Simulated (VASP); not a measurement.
# Cs2PtF6 at 2 levels of theory: results, times and hardware

The system is a crystal of composition Cs2PtF6. A run at the r²SCAN level (9 atoms, 5×5×5 k mesh) took 11 min in VASP, with 1 MPI rank on an Intel Xeon Platinum 8259CL (Cascade Lake).

Cell: 9 atoms, space group Fm-3m, edges of 6.430 Å, angles of 60°, 20.88 Å³ per atom. Single point with forces, stress, populations and fields on a grid, run with VASP 6.6.1. Settings: plane waves to 600 eV with PAW (Cs_sv, F, Pt); a 5×5×5 k mesh; noncollinear spin. PBE+SOC took 7.5 min with 1 MPI rank on an Intel Xeon 6975P-C (Granite Rapids). Result: pressure 6.0 GPa, largest force 1.652 eV/Å.

The forces show that the atoms are well away from equilibrium.

Another cell: 9 atoms, space group Fm-3m, edges of 6.311 Å, angles of 60°, 19.75 Å³ per atom. Single point with forces and stress, run with VASP 6.6.1. Settings: plane waves to 660 eV with PAW (Cs_sv, F, Pt); a 5×5×5 k mesh; no spin polarisation. r²SCAN took 11 min with 1 MPI rank on an Intel Xeon Platinum 8259CL (Cascade Lake). Result: gap 2.29 eV, pressure −7.7 GPa, largest force 2.278 eV/Å.

The forces show that the atoms are well away from equilibrium. The time of r²SCAN includes a first step with PBE, which took 2.8 min.

Each step of the r²SCAN run was launched with `mpirun -np 1 vasp_std > vasp.out`.

Times are wall-clock times, each measured once on a shared host, where other jobs can slow it. Gaps are read on the k mesh, which can miss the band edges. Results belong to these settings; their convergence is not shown here.
